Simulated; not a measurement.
# What HF and r²SCAN cost for C4H8Be

C4H8Be has 13 atoms, and is taken here as neutral and with spin multiplicity 1. A run at the r²SCAN-D4/def2-SVP level (105 basis functions) finished in 1.8 s, on 2 threads of an Arm Neoverse V2. Every run below took under ten seconds.

Neighbour distances: C–C 1.49 to 1.53 Å, Be–C 1.71 to 2.11 Å, C–H 1.08 to 1.09 Å, Be–H 1.29 Å. Single points, computed with an electronic-structure code. Each one ran with 2 threads of an Arm Neoverse V2.

| Method | Basis | Energy (hartree) | Wall time | Notes |
| --- | --- | --- | --- | --- |
| r²SCAN-D4 | def2-SVP (105 functions) | −171.67842 | 1.8 s | no search from other starts |
| HF | STO-3G (33 functions) | −168.64897 | 0.12 s |  |

No cost ratio is given, since the runs differ in settings.

The r²SCAN-D4/def2-SVP run was launched with `dft run input.yaml --threads 2 --pin off --max-ram 4350MiB --events-out events.jsonl --progress --plain --runs-dir runs`.

Each time is the wall time of a single run on a shared host, where other jobs can slow it. The program was a development build of December 2026, and later builds may differ in speed. Unless noted, its times include a search for a lower state from other starts. Results belong to these settings; their convergence is not shown here.
